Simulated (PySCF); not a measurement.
# C4H9ClOSi: results and run times by method

C4H9ClOSi (SMILES C=C(C)O[SiH2]CCl) has 16 atoms, and is taken here as neutral and with spin multiplicity 1. An NMR calculation at the PBE0/pcSseg-1 level (178 basis functions) took 30 s in PySCF, on 1 thread of an Arm Neoverse V1.

Neighbour distances include: C–Cl 1.79 Å, Si–O 1.68 Å, Si–C 1.88 Å, C–O 1.36 Å. NMR calculations, computed with PySCF 2.14.0 (with in-house routines). Settings: pcSseg-1 (178 functions); density fitting. Hardware for each run: 1 thread of an Arm Neoverse V1.
- PBE0 (continuum solvent, dimethylsulfoxide): 30 s; mean C shielding 106.9 ppm, mean H shielding 27.87 ppm, HOMO–LUMO gap 7.08 eV
- ωB97X-D: 30 s; mean C shielding 106.8 ppm, mean H shielding 28.17 ppm, HOMO–LUMO gap 10.72 eV

No ratio is drawn from the two times, since the runs differ in settings.

Times are wall-clock times, each measured once on a host shared with other jobs, which makes it rough. Results belong to these settings; their convergence is not shown here.
